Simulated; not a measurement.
# What PBE and B2PLYP cost for Mo3Si

Mo3Si has 4 atoms, and is taken here with a charge of −1 and with spin multiplicity 2. A run at the B2PLYP/def2-mTZVP level (121 basis functions) took 13 s, on 4 threads of an Intel Xeon 6975P-C (Granite Rapids). Every run below took under a minute.

Neighbour distances: Mo–Mo 2.23 Å, Mo–Si 2.50 Å. Single points, computed with an electronic-structure code. Settings: unrestricted; no search from other starts; core potential. Each one ran with 4 threads of an Intel Xeon 6975P-C (Granite Rapids).

| Method | Basis | Energy (hartree) | Wall time | Notes |
| --- | --- | --- | --- | --- |
| PBE-D4 | def2-TZVPD (163 functions) | −494.08370 | 6.0 s | started from an earlier run |
| r²SCAN-D4 | def2-TZVPD (163 functions) | −494.17009 | 15 s | started from an earlier run |
| PBE0-D4 | def2-TZVPD (163 functions) | −493.91228 | 9.0 s | started from an earlier run |
| B2PLYP | def2-mTZVP (121 functions) | −493.46539 | 13 s | 5 frozen orbitals; also forces |

No ratio to PBE-D4/def2-TZVPD is drawn for r²SCAN-D4/def2-TZVPD, PBE0-D4/def2-TZVPD or B2PLYP/def2-mTZVP, because of different settings or a start from an earlier run. The highest filled level lies above zero in at least one run, where the extra charge is then held only by the finite basis. ⟨S²⟩ of the unrestricted determinant reaches 2.19, against 0.75 for a pure spin state.

The B2PLYP/def2-mTZVP run was launched with `dft run in.yaml --threads 4 --pin off --events-out ev --progress --plain --max-ram 3916MiB`.

Each time is the wall time of a single run on a shared host, where other jobs can slow it. The program was a development build of December 2026, and later builds may differ in speed. Results belong to these settings; their convergence is not shown here.
